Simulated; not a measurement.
# What PBE and CCSD(T) cost for NiO2

NiO2 has 3 atoms, and is taken here as neutral and with spin multiplicity 3, which need not be its ground state. A run at the CCSD(T)/def2-TZVPP level (126 basis functions) needed 13 s, on 4 threads of an Intel Xeon Platinum 8581C (Emerald Rapids), building on an earlier run.

Neighbour distances: Ni–O 1.62 to 1.67 Å. Single points, run with an electronic-structure code. Settings: unrestricted; no search from other starts. Each one ran with 4 threads of an Intel Xeon Platinum 8581C (Emerald Rapids).

| Method | Basis | Energy (hartree) | Correlation energy (hartree) | Wall time | Notes |
| --- | --- | --- | --- | --- | --- |
| PBE-D4 | def2-TZVP (107 functions) | −1658.37105 | – | 2.3 s | started from an earlier run |
| r²SCAN-D4 | def2-TZVP (107 functions) | −1658.65533 | – | 9.5 s | started from an earlier run |
| HF | STO-3G (28 functions) | −1637.79727 | – | 0.80 s |  |
| r²SCAN0-D4 | def2-TZVP (107 functions) | −1658.54845 | – | 14 s | started from an earlier run |
| ωB97M-V | def2-TZVP (107 functions) | −1658.57452 | – | 8.0 s | started from an earlier run |
| ωB97X-V | def2-TZVP (107 functions) | −1658.49082 | – | 7.0 s | started from an earlier run |
| B2PLYP | def2-TZVP (107 functions) | −1658.37938 | – | 3.4 s | 7 frozen orbitals; started from an earlier run |
| MP2 | def2-TZVP (107 functions) | −1657.48184 | −0.93575 | 1.2 s | 7 frozen orbitals; started from an earlier run |
| RPA@PBE | def2-TZVP (107 functions) | −1657.90915 | −1.71500 | 11 s | 7 frozen orbitals; started from an earlier run |
| CCSD(T) | def2-TZVPP (126 functions) | −1657.67139 | −1.12024 | 13 s | 7 frozen orbitals; started from an earlier run |

No ratio to PBE-D4/def2-TZVP is drawn for the higher levels, because of different settings or a start from an earlier run. ⟨S²⟩ of the unrestricted determinant reaches 3.54, against 2.00 for a pure spin state. The T1 diagnostic reaches 0.070, so coupled cluster is less dependable here than usual.

The CCSD(T)/def2-TZVPP run was launched with `dft run in.yaml --threads 4 --pin off --events-out ev --progress --plain --max-ram 3916MiB`.

Times are wall-clock times, each measured once on a host shared with other jobs, which makes it rough. The times of the program are those of a development build of December 2026. Results belong to these settings; their convergence is not shown here.
